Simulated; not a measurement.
# What PBE and PBE0 cost for Ta2Si2

Ta2Si2 has 4 atoms, and is taken here with a charge of −1 and with spin multiplicity 2. A run at the PBE0-D4/def2-TZVPD level (172 basis functions) took 20 s, on 4 threads of an Arm Neoverse V1, building on an earlier run. Every run below took under a minute.

Neighbour distances: Ta–Ta 2.25 Å, Ta–Si 2.45 to 2.54 Å, Si–Si 2.24 Å. Single points, run with an electronic-structure code. Settings: def2-TZVPD (172 functions); unrestricted; no search from other starts; core potential; started from an earlier run. Each one ran with 4 threads of an Arm Neoverse V1.

| Method | Energy (hartree) | Wall time |
| --- | --- | --- |
| PBE-D4 | −692.72988 | 14 s |
| r²SCAN-D4 | −692.92643 | 42 s |
| PBE0-D4 | −692.65566 | 20 s |

No ratio to PBE-D4 is drawn for r²SCAN-D4 or PBE0-D4, because of a start from an earlier run. The highest filled level lies above zero in at least one run, where the extra charge is then held only by the finite basis. ⟨S²⟩ of the unrestricted determinant reaches 1.21, against 0.75 for a pure spin state.

The PBE0-D4 run was launched with `dft run in.yaml --threads 4 --pin off --events-out ev --progress --plain --max-ram 3916MiB`.

Times are wall-clock times, each measured once on a shared host, where other jobs can slow it. The times of the program are those of a development build of December 2026. Results belong to these settings; their convergence is not shown here.
